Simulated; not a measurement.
# How long does CCSD(T) take for CBrFI2?

CBrFI2 (SMILES FC(Br)(I)I) has 5 atoms, and is taken here as neutral and with spin multiplicity 1. A run at the CCSD(T)/def2-TZVPP level (210 basis functions) took 1.8 min, on 4 threads of an AMD EPYC 9R45 (Zen 5).

Neighbour distances: C–I 2.15 Å, C–Br 1.93 Å, C–F 1.34 Å. Single points, run with an electronic-structure code. Settings: core potential. Each run used 4 threads of an AMD EPYC 9R45 (Zen 5).

| Method | Basis | Energy (hartree) | Correlation energy (hartree) | HOMO–LUMO gap (eV) | Dipole (D) | Wall time | Notes |
| --- | --- | --- | --- | --- | --- | --- | --- |
| LDA | def2-TZVPP (210 functions) | −3302.20692 | – | 2.71 | – | 0.65 s |  |
| revPBE-D4 | def2-TZVPP (210 functions) | −3307.39316 | – | 2.76 | – | 0.95 s |  |
| B97M-V | def2-TZVPP (210 functions) | −3307.02297 | – | 3.22 | – | 3.0 s |  |
| r²SCAN-D4 | def2-TZVPP (210 functions) | −3307.71134 | – | 3.06 | 0.55 | 2.1 s | also forces |
| BHLYP-D4 | def2-TZVPP (210 functions) | −3307.38909 | – | 6.62 | – | 2.1 s |  |
| HSE06-D4 | def2-TZVPP (210 functions) | −3307.14505 | – | 3.94 | – | 1.8 s |  |
| PBE0-D4 | def2-TZVPP (210 functions) | −3307.14935 | – | 4.70 | – | 1.7 s |  |
| B2PLYP | def2-TZVPP (210 functions) | −3306.74985 | – | – | – | 3.1 s | 19 frozen orbitals |
| MP2 | def2-QZVPP (367 functions) | −3305.49685 | −2.38775 | – | – | 9.0 s | 19 frozen orbitals |
| RPA@PBE | def2-TZVPP (210 functions) | −3305.23505 | −2.25051 | – | – | 2.9 s | 19 frozen orbitals |
| CCSD(T) | def2-TZVPP (210 functions) | −3304.73087 | −1.67972 | – | – | 1.8 min | 19 frozen orbitals |

On like hardware and at like settings, B2PLYP/def2-TZVPP took about as long as B97M-V/def2-TZVPP, RPA@PBE/def2-TZVPP about as long and CCSD(T)/def2-TZVPP about 36 times as long. No ratio to B97M-V/def2-TZVPP is drawn for MP2/def2-QZVPP, since the runs differ in settings.

The CCSD(T)/def2-TZVPP run was launched with `dft run in.yaml --threads 4 --pin off --events-out ev --progress --plain --max-ram 10444MiB`.

Each time is the wall time of a single run on a shared host, where other jobs can slow it. The program was a development build of December 2026, and later builds may differ in speed. Unless noted, its times include a search for a lower state from other starts. The results hold for the settings shown, and need not be converged.
